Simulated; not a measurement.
# Timings for C2H6GaNS: r²SCAN and PBE0

C2H6GaNS has 11 atoms, and is taken here as neutral and with spin multiplicity 3, which need not be its ground state. A run at the PBE0/def2-SVPD level (173 basis functions) needed 26 s, on 2 threads of an AMD EPYC (Zen 3). Every run below took under a minute.

Neighbour distances include: Ga–S 2.23 Å, Ga–N 1.81 Å, C–S 1.78 Å, C–C 1.34 Å. Single point, computed with an electronic-structure code. Settings: def2-SVPD (173 functions); unrestricted. PBE0 took 26 s on 2 threads of an AMD EPYC (Zen 3). Result: energy −2456.50054 hartree.

Another geometry was used too. Neighbour distances include: Ga–S 2.25 Å, Ga–N 1.82 Å, C–S 1.76 Å, C–C 1.32 Å. Single point, computed with an electronic-structure code. Settings: def2-SVP (122 functions); unrestricted; no search from other starts. r²SCAN-D4 took 18 s on 2 threads of an AMD EPYC (Zen 3). Result: energy −2456.92040 hartree.

The PBE0/def2-SVPD run was launched with `dft run input.yaml --threads 2 --pin off --max-ram 4350MiB --events-out events.jsonl --progress --plain --runs-dir runs`.

Each time is the wall time of a single run on a shared host, where other jobs can slow it. The times of the program are those of a development build of December 2026. Unless noted, its times include a search for a lower state from other starts. Results belong to these settings; their convergence is not shown here.
